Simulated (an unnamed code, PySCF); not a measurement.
What r²SCAN and CCSD(T) cost for C5H6O4

C5H6O4 (SMILES C=C(OC(C)=O)C(=O)O) has 15 atoms, and is taken here as neutral and with spin multiplicity 1. A run at the CCSD(T)/def2-SVP level (156 basis functions) took 67 s in the unnamed code, on 4 threads of an Arm Neoverse V1.

Neighbour distances: C–O 1.21 to 1.39 Å, C–C 1.34 to 1.50 Å, O–H 0.98 Å, C–H 1.10 to 1.11 Å. Single points, run with the unnamed code. Each run used 4 threads of an Arm Neoverse V1.

Method   Basis                       Energy (hartree)  Correlation energy (hartree)  Wall time  Notes
MP2      def2-TZVPP (363 functions)  −494.21381        −1.72217                      13 s       9 frozen orbitals
CCSD(T)  def2-SVP (156 functions)    −493.38897        −1.47697                      67 s       9 frozen orbitals

No ratio is drawn from the two times, since the runs differ in settings.

Another geometry was used too. Neighbour distances: C–O 1.20 to 1.38 Å, C–C 1.33 to 1.50 Å, O–H 0.97 Å, C–H 1.07 to 1.09 Å. TDDFT calculation with polarisability, computed with PySCF 2.14.0 (with in-house routines). Settings: def2-SVPD (240 functions); density fitting; PBE0 (6 singlets and 2 triplets). Result: lowest singlet excitation 5.09 eV, HOMO–LUMO gap 6.52 eV.

Neighbour distances: C–O 1.20 to 1.38 Å, C–C 1.33 to 1.50 Å, O–H 0.97 Å, C–H 1.07 to 1.09 Å. Single point, run with the unnamed code. Settings: def2-SVP (156 functions); no search from other starts. r²SCAN-D4 took 2.2 s on 4 threads of an Arm Neoverse V1. Result: energy −494.41962 hartree.

The CCSD(T)/def2-SVP run was launched with:
    dft run input.yaml --threads 4 --pin off --max-ram 7830MiB --events-out events.jsonl --progress --plain --runs-dir runs

Times are wall-clock times, each measured once on a shared host, where other jobs can slow it. The unnamed code was a development build of December 2026, and later builds may differ in speed. Unless noted, its times include a search for a lower state from other starts. Results belong to these settings; their convergence is not shown here.
